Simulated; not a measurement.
# The cost of calculations on Si7Te8

Si7Te8 has 15 atoms, and is taken here with a charge of −1 and with spin multiplicity 2. A run at the RPA@PBE/def2-SVP level (334 basis functions) took 16 s, on one NVIDIA H100 GPU and 2 threads of an AMD EPYC 7R13 (Zen 3), building on an earlier run. Every run below took under a minute.

Neighbour distances: Si–Te 2.37 to 2.89 Å, Si–Si 2.36 to 2.44 Å. Single points, computed with an electronic-structure code. Settings: unrestricted; no search from other starts; core potential; started from an earlier run. Each one ran with one NVIDIA H100 GPU and 2 threads of an AMD EPYC 7R13 (Zen 3).

| Method | Basis | Energy (hartree) | Correlation energy (hartree) | Wall time | Notes |
| --- | --- | --- | --- | --- | --- |
| PBE-D4 | def2-SVP (334 functions) | −4169.43489 | – | 8.5 s |  |
| r²SCAN-D4 | def2-TZVP (659 functions) | −4171.86344 | – | 15 s | density fitting |
| PBE0-D4 | def2-SVP (334 functions) | −4169.71915 | – | 12 s |  |
| ωB97M-V | def2-TZVP (659 functions) | −4170.80917 | – | 26 s | density fitting |
| MP2 | def2-SVP (334 functions) | −4159.71451 | −1.61660 | 14 s | 67 frozen orbitals |
| RPA@PBE | def2-SVP (334 functions) | −4160.45378 | −2.55114 | 16 s | 67 frozen orbitals |

No ratio to PBE-D4/def2-SVP is drawn for the higher levels, because of different settings or a start from an earlier run.

The RPA@PBE/def2-SVP run was launched with `dft run in.yaml --threads 2 --pin off --events-out ev --progress --plain --max-ram 22528MiB --backend cuda --devices 0, --max-vram 18GiB`.

Times are wall-clock times, each measured once on a shared host, where other jobs can slow it. Other jobs may have used the GPU too. The times of the program are those of a development build of December 2026. The results hold for the settings shown, and need not be converged.
